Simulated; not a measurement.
# How long does r²SCAN take for CH3AlSn?

CH3AlSn (SMILES [CH2]1[AlH][Sn]1) has 6 atoms, and is taken here as neutral and with spin multiplicity 3, which need not be its ground state. A run at the r²SCAN-D4/def2-SVP level (73 basis functions) took 2.6 s, on 2 threads of an Arm Neoverse V2. Every run below took under ten seconds.

Neighbour distances include: Al–Sn 2.56 Å, Sn–C 2.39 Å, Al–C 1.98 Å, Al–H 1.58 Å. Single points, run with an electronic-structure code. Settings: unrestricted. Hardware for each run: 2 threads of an Arm Neoverse V2.

| Method | Basis | Energy (hartree) | Wall time | Notes |
| --- | --- | --- | --- | --- |
| r²SCAN-D4 | def2-SVP (73 functions) | −496.48608 | 2.6 s | no search from other starts; core potential |
| HF | STO-3G (44 functions) | −6241.32867 | 1.2 s |  |

No cost ratio is given, since the runs differ in settings.

The r²SCAN-D4/def2-SVP run was launched with `dft run input.yaml --threads 2 --pin off --max-ram 4350MiB --events-out events.jsonl --progress --plain --runs-dir runs`.

Times are wall-clock times, each measured once on a shared host, where other jobs can slow it. The times of the program are those of a development build of December 2026. Unless noted, its times include a search for a lower state from other starts. Results belong to these settings; their convergence is not shown here.
